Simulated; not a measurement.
# What PBE and HSE06 cost for ZnSnN2

The system is a periodic cell of composition ZnSnN2. A run at the HSE06 level (32 atoms, 2×2×2 k mesh) needed 2.8 min, on 8 threads of an Intel Xeon Platinum 8488C (Sapphire Rapids).

Cell: 32 atoms, space group Pc, edges of 11.655, 6.745 and 5.471 Å, angles of 90°, 13.44 Å³ per atom. Single points, computed with an electronic-structure code. Settings: plane waves to 420 eV with PAW; no spin polarisation. Each one ran with 8 threads of an Intel Xeon Platinum 8488C (Sapphire Rapids).

| Method | k mesh | Gap (eV) | Wall time | Notes |
| --- | --- | --- | --- | --- |
| PBE | 3×5×6 | 0.04 | 32 s |  |
| HSE06 | 2×2×2 | 0.55 | 2.8 min | also analysis of states |

No cost ratio is given, since the runs differ in settings.

The HSE06 run was launched with `dft run input.yaml --threads 8 --pin off --max-ram 32768MiB --backend cpu --events-out ev --progress --plain --runs-dir out`.

Times are wall-clock times, each measured once on a shared host, where other jobs can slow it. The times of the program are those of a development build of December 2026. Gaps are read on the k mesh, which can miss the band edges. The results hold for the settings shown, and need not be converged.
